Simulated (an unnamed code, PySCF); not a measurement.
# C2H11GeNSi: results and run times by method

C2H11GeNSi (SMILES C[N](C)[GeH2][SiH3]) has 16 atoms, and is taken here as neutral and with spin multiplicity 1.

Neighbour distances include: Ge–Si 2.34 Å, Ge–N 1.84 Å, C–N 1.44 Å, Ge–H 1.52 to 1.54 Å. Single points, computed with the unnamed code. Each one ran with 4 threads of an Arm Neoverse V1.

| Method | Basis | Energy (hartree) | Wall time | Notes |
| --- | --- | --- | --- | --- |
| r²SCAN-D4 | def2-SVP (147 functions) | −2503.48875 | 2.4 s | no search from other starts |
| HF | STO-3G (53 functions) | −2472.34984 | 0.24 s |  |

No ratio is drawn from the two times, since the runs differ in settings.

Another geometry was used too. Neighbour distances include: Ge–Si 2.36 Å, Ge–N 1.85 Å, C–N 1.44 Å, Ge–H 1.52 Å. TDDFT calculation with polarisability, run with PySCF 2.14.0 (with in-house routines). Settings: def2-SVPD (210 functions); density fitting; PBE0 (6 singlets and 2 triplets). Result: lowest singlet excitation 4.68 eV, HOMO–LUMO gap 5.91 eV.

The r²SCAN-D4/def2-SVP run was launched with `dft run input.yaml --threads 4 --pin off --max-ram 7830MiB --events-out events.jsonl --progress --plain --runs-dir runs`.

Times are wall-clock times, each measured once on a shared host, where other jobs can slow it. The unnamed code was a development build of December 2026, and later builds may differ in speed. Unless noted, its times include a search for a lower state from other starts. Results belong to these settings; their convergence is not shown here.
